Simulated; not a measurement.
# The cost of calculations on TmH3

The system is a crystal of composition TmH3. A run at the HSE06 level (8 atoms, 6×6×6 k mesh) finished in 4.3 min, on 1 thread of an AMD EPYC 9R45 (Zen 5). Every run below took under five minutes.

Cell: 8 atoms, space group P6_3/m, edges of 5.476, 5.476 and 3.434 Å, angles of 90°, 90° and 120°, 11.15 Å³ per atom. Single points with forces and stress, computed with an electronic-structure code. Settings: plane waves to 690 eV with PAW (another set); a 6×6×6 k mesh; no spin polarisation. Hardware for each run: 1 thread of an AMD EPYC 9R45 (Zen 5).

| Method | Gap (eV) | Pressure (GPa) | Largest force (eV/Å) | Wall time | Notes |
| --- | --- | --- | --- | --- | --- |
| PBE | 3.14 | 0.0 | 0.004 | 2.7 s |  |
| HSE06 | 4.14 | −0.1 | 0.006 | 4.3 min | also DOS, populations and fields on a grid |

No cost ratio is given, since the runs differ in settings. From PBE to HSE06 the gap goes from 3.14 to 4.14 eV.

The HSE06 run was launched with `dft run input.yaml --threads 1 --pin off --max-ram 2816MiB --backend cpu --events-out ev --progress --plain --runs-dir out`.

Times are wall-clock times, each measured once on a host shared with other jobs, which makes it rough. The program was a development build of December 2026, and later builds may differ in speed. Gaps are read on the k mesh, which can miss the band edges. The results hold for the settings shown, and need not be converged.
